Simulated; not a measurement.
# The cost of calculations on C56H44

C56H44 (SMILES [H]C=Cc1ccc(C=Cc2ccc(C=Cc3ccc(C=Cc4ccc(C=Cc5ccc(C=Cc6ccc(C=Cc7ccccc7)cc6)cc5)cc4)cc3)cc2)cc1) has 100 atoms, and is taken here as neutral and with spin multiplicity 1. A run at the PBE0-D4/def2-SVP level (1004 basis functions) needed 7.0 s, on one NVIDIA H100 GPU and 4 threads of an AMD EPYC 7R13 (Zen 3), building on an earlier run. Every run below took under ten seconds.

Neighbour distances: C–C 1.35 to 1.46 Å, C–H 1.09 to 1.10 Å. Single points, run with an electronic-structure code. Settings: def2-SVP (1004 functions); no search from other starts; density fitting; started from an earlier run. Hardware for each run: one NVIDIA H100 GPU and 4 threads of an AMD EPYC 7R13 (Zen 3).
- PBE-D4: 4.9 s; energy −2156.23992 hartree, HOMO–LUMO gap 1.51 eV
- r²SCAN-D4 (also forces): 8.0 s; energy −2157.63977 hartree, HOMO–LUMO gap 1.64 eV, dipole 0.48 D
- PBE0-D4: 7.0 s; energy −2156.43783 hartree, HOMO–LUMO gap 2.78 eV

No ratio to PBE-D4 is drawn for r²SCAN-D4 or PBE0-D4, because of different settings or a start from an earlier run.

The PBE0-D4 run was launched with `dft run in.yaml --threads 4 --pin off --events-out ev --progress --plain --max-ram 46080MiB --backend cuda --devices 0, --max-vram 37GiB`.

Times are wall-clock times, each measured once on a host shared with other jobs, which makes it rough. Other jobs may have used the GPU too. The program was a development build of December 2026, and later builds may differ in speed. Results belong to these settings; their convergence is not shown here.
